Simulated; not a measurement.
# Li12 at 6 levels of theory: results, times and hardware

Li12 has 12 atoms, and is taken here as neutral and with spin multiplicity 1. A run at the CCSD(T)/def2-TZVP level (168 basis functions) finished in 68 s, on 4 threads of an Arm Neoverse V2, building on an earlier run.

Neighbour distances: Li–Li 2.91 to 3.05 Å. Single points, computed with an electronic-structure code. Settings: def2-TZVP (168 functions); no search from other starts; started from an earlier run. Hardware for each run: 4 threads of an Arm Neoverse V2.
- PBE (also forces): 2.3 s; energy −89.97223 hartree, HOMO–LUMO gap 0.60 eV, dipole 0.04 D
- r²SCAN: 4.7 s; energy −90.16505 hartree, HOMO–LUMO gap 0.73 eV
- PBE0: 2.7 s; energy −90.01470 hartree, HOMO–LUMO gap 1.39 eV
- ωB97M-V: 20 s; energy −90.08045 hartree, HOMO–LUMO gap 3.42 eV
- PBE-QIDH (no frozen orbitals): 6.0 s; energy −90.03004 hartree
- CCSD(T) (no frozen orbitals): 68 s; energy −89.98766 hartree, correlation energy −0.65095 hartree

No ratio to PBE is drawn for the higher levels, since the runs differ in settings.

The CCSD(T) run was launched with `dft run in.yaml --threads 4 --pin off --events-out ev --progress --plain --max-ram 3916MiB`.

Each time is the wall time of a single run on a shared host, where other jobs can slow it. The times of the program are those of a development build of December 2026. Results belong to these settings; their convergence is not shown here.
